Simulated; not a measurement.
# Timings for C3HAl: r²SCAN, MP2 and more

C3HAl (SMILES [CH]1[c]2[Al+][c]21) has 5 atoms, and is taken here with a charge of +1 and with spin multiplicity 2. A run at the MP2/def2-TZVPP level (149 basis functions) took 29 s, on 1 thread of an AMD EPYC (Zen 3). Every run below took under a minute.

Neighbour distances: Al–C 1.95 Å, C–C 1.36 to 1.50 Å, C–H 1.09 Å. Single points, run with an electronic-structure code. Settings: unrestricted. Each one ran with 1 thread of an AMD EPYC (Zen 3).

| Method | Basis | Energy (hartree) | Correlation energy (hartree) | Wall time | Notes |
| --- | --- | --- | --- | --- | --- |
| PBE0 | def2-TZVPD (163 functions) | −356.67371 | – | 25 s | also forces |
| MP2 | def2-TZVPP (149 functions) | −356.19296 | −0.45367 | 29 s | 8 frozen orbitals |
| CCSD(T) | def2-SVP (65 functions) | −355.93988 | −0.41884 | 13 s | 8 frozen orbitals |

No ratio to PBE0/def2-TZVPD is drawn for MP2/def2-TZVPP or CCSD(T)/def2-SVP, since the runs differ in settings.

Another geometry was used too. Neighbour distances: Al–C 2.03 Å, C–C 1.37 to 1.48 Å, C–H 1.07 Å. Single point, run with an electronic-structure code. Settings: def2-SVP (65 functions); unrestricted; no search from other starts. r²SCAN-D4 took 5.7 s on 1 thread of an AMD EPYC (Zen 3). Result: energy −356.61726 hartree.

The MP2/def2-TZVPP run was launched with `dft run input.yaml --threads 1 --pin off --max-ram 2610MiB --events-out events.jsonl --progress --plain --runs-dir runs`.

Each time is the wall time of a single run on a host shared with other jobs, which makes it rough. The times of the program are those of a development build of December 2026. Unless noted, its times include a search for a lower state from other starts. Results belong to these settings; their convergence is not shown here.
